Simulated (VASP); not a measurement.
# The cost of calculations on Ir5Ga

The system is a crystal of composition Ir5Ga. A run at the r²SCAN level (6 atoms, 8×8×8 k mesh) finished in 33 min in VASP, with 1 MPI rank on an Intel Xeon Platinum 8481C (Sapphire Rapids).

Cell: 6 atoms, space group Cmmm, edges of 6.167, 6.167 and 3.840 Å, angles of 90°, 90° and 143.3°, 14.56 Å³ per atom. Single points with forces and stress, run with VASP 6.6.1. Settings: an 8×8×8 k mesh; no spin polarisation.
- PBE (plane waves to 500 eV with PAW (Ga_d, Ir)): 4.5 min with 1 MPI rank on an Intel Xeon; no gap, pressure 0.4 GPa, largest force 0.021 eV/Å
- r²SCAN (plane waves to 550 eV with PAW (Ga_d, Ir)): 33 min with 1 MPI rank on an Intel Xeon Platinum 8481C (Sapphire Rapids); no gap, pressure −5.2 GPa, largest force 0.028 eV/Å

No ratio is drawn from the two times, since the runs differ in hardware and settings. The time of r²SCAN includes a first step with PBE, which took 11 min.

Each step of the r²SCAN run was launched with `mpirun -np 1 vasp_std > vasp.out`.

Each time is the wall time of a single run on a host shared with other jobs, which makes it rough. Results belong to these settings; their convergence is not shown here.
